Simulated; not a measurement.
# How long does r²SCAN take for SnH3SeOF?

SnH3SeOF has 7 atoms, and is taken here as neutral and with spin multiplicity 1. A run at the r²SCAN-D4/def2-SVP level (101 basis functions) needed 5.1 s, on 1 thread of an Intel Xeon at 2.5 GHz (Skylake/Cascade Lake).

Neighbour distances: Sn–Se 2.61 Å, Sn–F 2.09 Å, Se–H 1.43 Å, O–H 0.96 Å. No bond of normal length joins SnHSeF and H2O, which come within 2.46 Å. Single points, run with an electronic-structure code. Hardware for each run: 1 thread of an Intel Xeon at 2.5 GHz (Skylake/Cascade Lake).
- r²SCAN-D4 (def2-SVP, 101 functions; no search from other starts; core potential): 5.1 s; energy −2792.37549 hartree, HOMO–LUMO gap 3.77 eV
- HF (STO-3G, 58 functions): 2.7 s; energy −8510.47194 hartree

No ratio is drawn from the two times, since the runs differ in settings.

The r²SCAN-D4/def2-SVP run was launched with `dft run input.yaml --threads 1 --pin off --max-ram 2610MiB --events-out events.jsonl --progress --plain --runs-dir runs`.

Times are wall-clock times, each measured once on a shared host, where other jobs can slow it. The program was a development build of December 2026, and later builds may differ in speed. Unless noted, its times include a search for a lower state from other starts. Results belong to these settings; their convergence is not shown here.
